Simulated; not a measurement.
# What HF and r²SCAN cost for CHFSiSn

CHFSiSn has 5 atoms, and is taken here as neutral and with spin multiplicity 1. A run at the r²SCAN-D4/def2-SVP level (77 basis functions) finished in 2.5 s, on 1 thread of an Arm Neoverse V1. Every run below took under ten seconds.

Neighbour distances include: Sn–Si 3.03 Å, Sn–C 2.28 Å, Si–F 1.60 Å, Si–C 1.72 Å. Single points, computed with an electronic-structure code. Each run used 1 thread of an Arm Neoverse V1.
- r²SCAN-D4 (def2-SVP, 77 functions; no search from other starts; core potential): 2.5 s; energy −641.99966 hartree
- HF (STO-3G, 47 functions): 0.80 s; energy −6384.62172 hartree

No ratio is drawn from the two times, since the runs differ in settings.

The r²SCAN-D4/def2-SVP run was launched with `dft run input.yaml --threads 1 --pin off --max-ram 2610MiB --events-out events.jsonl --progress --plain --runs-dir runs`.

Each time is the wall time of a single run on a host shared with other jobs, which makes it rough. The times of the program are those of a development build of December 2026. Unless noted, its times include a search for a lower state from other starts. Results belong to these settings; their convergence is not shown here.
